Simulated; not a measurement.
# RbCrH3: results and run times by method

The system is a crystal of composition RbCrH3. A run at the r²SCAN level (5 atoms, 8×8×8 k mesh) took 9.3 s, on 1 thread of an Intel Xeon 6975P-C (Granite Rapids).

Cell: 5 atoms, space group Pm-3m, edges of 4.013 Å, angles of 90°, 12.92 Å³ per atom. Single points with forces, stress and populations, computed with an electronic-structure code. Settings: an 8×8×8 k mesh; spin-polarised. Each run used 1 thread of an Intel Xeon 6975P-C (Granite Rapids).

| Method | Basis | Gap (eV) | Pressure (GPa) | Net moment (μB) | Wall time | Notes |
| --- | --- | --- | --- | --- | --- | --- |
| PBE | PAW, 420 eV | none | 0.0 | 4.00 | 31 s | also bands on a path, DOS, Bader charges and fields on a grid |
| r²SCAN | PAW, 500 eV | none | −0.5 | 4.00 | 9.3 s |  |

No cost ratio is given, since the runs differ in settings.

The r²SCAN run was launched with `dft run input.yaml --threads 1 --pin off --max-ram 2560MiB --backend cpu --events-out ev --progress --plain --runs-dir out`.

Times are wall-clock times, each measured once on a host shared with other jobs, which makes it rough. The times of the program are those of a development build of December 2026. With spin, its times can include a search for a lower state. Some runs may not have reached the lowest state. Results belong to these settings; their convergence is not shown here.
